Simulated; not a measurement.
# How long does CCSD(T) take for ZnB2NH3?

ZnB2NH3 has 7 atoms, and is taken here as neutral and with spin multiplicity 1. A run at the CCSD(T)/def2-TZVP level (159 basis functions) needed 87 s, on 2 threads of an Intel Xeon at 2.5 GHz (Skylake/Cascade Lake). Every run below took under five minutes.

Neighbour distances: Zn–B 2.03 Å, B–N 1.27 to 1.40 Å, Zn–H 1.55 Å, B–H 1.21 Å. Single points, computed with an electronic-structure code. Each run used 2 threads of an Intel Xeon at 2.5 GHz (Skylake/Cascade Lake).
- PBE0 (def2-TZVPD, 189 functions; also forces): 19 s; energy −1885.30868 hartree, HOMO–LUMO gap 5.39 eV, dipole 1.96 D
- CCSD(T) (def2-TZVP, 159 functions; 8 frozen orbitals): 87 s; energy −1884.45241 hartree, correlation energy −1.03088 hartree

No ratio is drawn from the two times, since the runs differ in settings.

Another geometry was used too. Neighbour distances: Zn–B 1.99 Å, B–N 1.26 to 1.38 Å, Zn–H 1.54 Å, B–H 1.17 Å. Single point, computed with an electronic-structure code. Settings: def2-SVP (88 functions); no search from other starts. r²SCAN-D4 took 2.4 s on 2 threads of an Intel Xeon at 2.5 GHz (Skylake/Cascade Lake). Result: energy −1885.24020 hartree, HOMO–LUMO gap 4.01 eV.

The CCSD(T)/def2-TZVP run was launched with `dft run input.yaml --threads 2 --pin off --max-ram 4350MiB --events-out events.jsonl --progress --plain --runs-dir runs`.

Times are wall-clock times, each measured once on a shared host, where other jobs can slow it. The times of the program are those of a development build of December 2026. Unless noted, its times include a search for a lower state from other starts. The results hold for the settings shown, and need not be converged.
